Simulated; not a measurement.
The cost of calculations on FeH2S2

FeH2S2 has 5 atoms, and is taken here with a charge of +1 and with spin multiplicity 6, which need not be its ground state. A run at the PBE0-D4/def2-TZVP level (131 basis functions) needed 4.3 s, on 4 threads of an Arm Neoverse V2, building on an earlier run. Every run below took under a minute.

Neighbour distances: Fe–S 2.20 Å, S–H 1.35 Å. Single points, computed with an electronic-structure code. Settings: def2-TZVP (131 functions); unrestricted; no search from other starts; started from an earlier run. Each run used 4 threads of an Arm Neoverse V2.

Method     Energy (hartree)  Wall time
PBE-D4     −2060.49625       5.5 s
r²SCAN-D4  −2060.99761       13 s
PBE0-D4    −2060.55881       4.3 s

No ratio to PBE-D4 is drawn for r²SCAN-D4 or PBE0-D4, because of a start from an earlier run.

The PBE0-D4 run was launched with:
    dft run in.yaml --threads 4 --pin off --events-out ev --progress --plain --max-ram 3916MiB

Each time is the wall time of a single run on a host shared with other jobs, which makes it rough. The times of the program are those of a development build of December 2026. The results hold for the settings shown, and need not be converged.
